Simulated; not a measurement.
# The cost of calculations on C2H5Br3Ge

C2H5Br3Ge has 11 atoms, and is taken here as neutral and with spin multiplicity 1. A run at the RPA@PBE/def2-TZVP level (284 basis functions) took 2.8 s, on one NVIDIA H100 GPU and 2 threads of an AMD EPYC 7R13 (Zen 3), building on an earlier run.

Neighbour distances: Ge–Br 2.32 to 2.33 Å, Ge–C 1.97 Å, C–C 1.53 Å, C–H 1.11 Å. Single points, run with an electronic-structure code. Settings: no search from other starts.

| Method | Basis | Energy (hartree) | Correlation energy (hartree) | HOMO–LUMO gap (eV) | Dipole (D) | Wall time | Hardware | Notes |
| --- | --- | --- | --- | --- | --- | --- | --- | --- |
| PBE-D4 | def2-TZVP (284 functions) | −9877.30248 | – | 4.21 | – | 1.6 s | 1 × NVIDIA H100 + 2 threads, AMD EPYC 7R13 (Zen 3) | started from an earlier run |
| B97M-V | def2-TZVP (284 functions) | −9877.10097 | – | 4.96 | – | 2.6 s | 1 × NVIDIA H100 + 2 threads, AMD EPYC 7R13 (Zen 3) | started from an earlier run |
| r²SCAN-D4 | def2-TZVP (284 functions) | −9878.77944 | – | 4.73 | – | 2.1 s | 1 × NVIDIA H100 + 2 threads, AMD EPYC 7R13 (Zen 3) | started from an earlier run |
| HF | 6-31G (136 functions) | −9869.92140 | – | 12.43 | – | 3.4 s | 2 threads, AMD EPYC 7R13 (Zen 3) |  |
| BHLYP-D4 | def2-TZVP (284 functions) | −9878.79718 | – | 8.43 | – | 1.9 s | 1 × NVIDIA H100 + 2 threads, AMD EPYC 7R13 (Zen 3) | started from an earlier run |
| LC-ωPBE | def2-TZVP (284 functions) | −9877.48218 | – | 11.22 | – | 2.2 s | 1 × NVIDIA H100 + 2 threads, AMD EPYC 7R13 (Zen 3) | started from an earlier run |
| PBE0-D4 | def2-TZVP (284 functions) | −9877.63789 | – | 6.37 | 2.76 | 3.4 s | 1 × NVIDIA H100 + 2 threads, AMD EPYC 7R13 (Zen 3) | started from an earlier run; also forces |
| MP2 | def2-TZVP (284 functions) | −9872.85720 | −1.40909 | – | – | 2.4 s | 1 × NVIDIA H100 + 2 threads, AMD EPYC 7R13 (Zen 3) | 38 frozen orbitals; started from an earlier run |
| RPA@PBE | def2-TZVP (284 functions) | −9873.49873 | −2.14439 | – | – | 2.8 s | 1 × NVIDIA H100 + 2 threads, AMD EPYC 7R13 (Zen 3) | 38 frozen orbitals; started from an earlier run |

No ratio to PBE-D4/def2-TZVP is drawn for the higher levels, because of different settings or a start from an earlier run.

The RPA@PBE/def2-TZVP run was launched with `dft run in.yaml --threads 2 --pin off --events-out ev --progress --plain --max-ram 22528MiB --backend cuda --devices 0, --max-vram 18GiB`.

Times are wall-clock times, each measured once on a host shared with other jobs, which makes it rough. Other jobs may have used the GPU too. The times of the program are those of a development build of December 2026. Results belong to these settings; their convergence is not shown here.
